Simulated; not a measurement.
# Cs3I2 at 8 levels of theory: results, times and hardware

Cs3I2 has 5 atoms, and is taken here as neutral and with spin multiplicity 2. A run at the CCSD(T)/def2-SVP level (124 basis functions) needed 3.1 min, on 4 threads of an Arm Neoverse V2, building on an earlier run. Every run below took under five minutes.

Neighbour distances: Cs–Cs 5.25 to 5.98 Å, Cs–I 3.61 Å. Single points, run with an electronic-structure code. Settings: unrestricted; no search from other starts; core potential; started from an earlier run. Each run used 4 threads of an Arm Neoverse V2.

| Method | Basis | Energy (hartree) | Correlation energy (hartree) | Dipole (D) | Wall time | Notes |
| --- | --- | --- | --- | --- | --- | --- |
| PBE-D4 | def2-TZVP (187 functions) | −656.09624 | – | 2.93 | 8.5 s | also forces |
| r²SCAN-D4 | def2-TZVP (187 functions) | −656.36950 | – | – | 21 s |  |
| PBE0-D4 | def2-TZVP (187 functions) | −656.13382 | – | – | 12 s |  |
| r²SCANh-D4 | def2-TZVP (187 functions) | −656.33035 | – | – | 24 s |  |
| ωB97X-V | def2-TZVP (187 functions) | −656.04655 | – | – | 36 s |  |
| PBE-QIDH | def2-TZVP (187 functions) | −655.64706 | – | – | 18 s | 8 frozen orbitals |
| MP2 | def2-TZVP (187 functions) | −654.45676 | −1.31463 | – | 6.5 s | 8 frozen orbitals |
| CCSD(T) | def2-SVP (124 functions) | −653.51900 | −0.39216 | – | 3.1 min | 8 frozen orbitals |

No ratio to PBE-D4/def2-TZVP is drawn for the higher levels, since the runs differ in settings.

The CCSD(T)/def2-SVP run was launched with `dft run in.yaml --threads 4 --pin off --events-out ev --progress --plain --max-ram 4787MiB`.

Each time is the wall time of a single run on a host shared with other jobs, which makes it rough. The times of the program are those of a development build of December 2026. The results hold for the settings shown, and need not be converged.
